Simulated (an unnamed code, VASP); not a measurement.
# What HSE06 cost for ZnSi34S

The system is an interface cell of composition ZnSi34S. A run at the HSE06 level (36 atoms, 4×3×1 k mesh) needed 4.8 min in the unnamed code, on 7 threads of an Arm Neoverse V2.

Cell: 36 atoms, edges of 3.787, 5.356 and 34.823 Å, angles of 90°. Single point with forces, populations and analysis of states, computed with the unnamed code. Settings: plane waves to 420 eV with PAW; a 4×3×1 k mesh; no spin polarisation. HSE06 took 4.8 min on 7 threads of an Arm Neoverse V2. Result: gap 0.99 eV, largest force 0.293 eV/Å.

Another structure of this composition: 36 atoms, edges of 3.787, 5.356 and 34.892 Å, angles of 90°. Single point with forces and stress, computed with VASP 6.6.1. Settings: plane waves to 400 eV with PAW (S, Si, Zn); a 6×4×1 k mesh; no spin polarisation; PBEsol. Result: gap 0.31 eV, largest force 1.325 eV/Å.

The forces show that the atoms are well away from equilibrium.

Times are wall-clock times, each measured once on a host shared with other jobs, which makes it rough. The times of the unnamed code are those of a development build of December 2026. Gaps lie between the cell's highest filled and lowest empty level on the k mesh. Results belong to these settings; their convergence is not shown here.
